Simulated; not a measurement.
# Sn26H31Br at 3 levels of theory: results, times and hardware

Sn26H31Br has 58 atoms, and is taken here with a charge of −1 and with spin multiplicity 2. A run at the B3LYP-D4/def2-SVP level (863 basis functions) took 24 s, on one NVIDIA H100 GPU and 11 threads of an AMD EPYC 7R13 (Zen 3), building on an earlier run.

Neighbour distances: Sn–Sn 2.80 to 2.82 Å, Sn–Br 2.56 Å, Sn–H 1.72 to 1.73 Å. Single points, computed with an electronic-structure code. Settings: def2-SVP (863 functions); unrestricted; no search from other starts; density fitting; core potential. Each run used one NVIDIA H100 GPU and 11 threads of an AMD EPYC 7R13 (Zen 3).

| Method | Energy (hartree) | Wall time | Notes |
| --- | --- | --- | --- |
| PBE-D4 | −8164.63181 | 12 s | started from an earlier run |
| B3LYP-D4 | −8167.10971 | 24 s | started from an earlier run |
| PBE0-D4 | −8165.02466 | 27 s |  |

No ratio to PBE-D4 is drawn for B3LYP-D4 or PBE0-D4, because of different settings or a start from an earlier run.

The B3LYP-D4 run was launched with `dft run in.yaml --threads 11 --pin off --events-out ev --progress --plain --max-ram 174080MiB --backend cuda --devices 0, --max-vram 75GiB`.

Each time is the wall time of a single run on a shared host, where other jobs can slow it. The program was a development build of December 2026, and later builds may differ in speed. The results hold for the settings shown, and need not be converged.
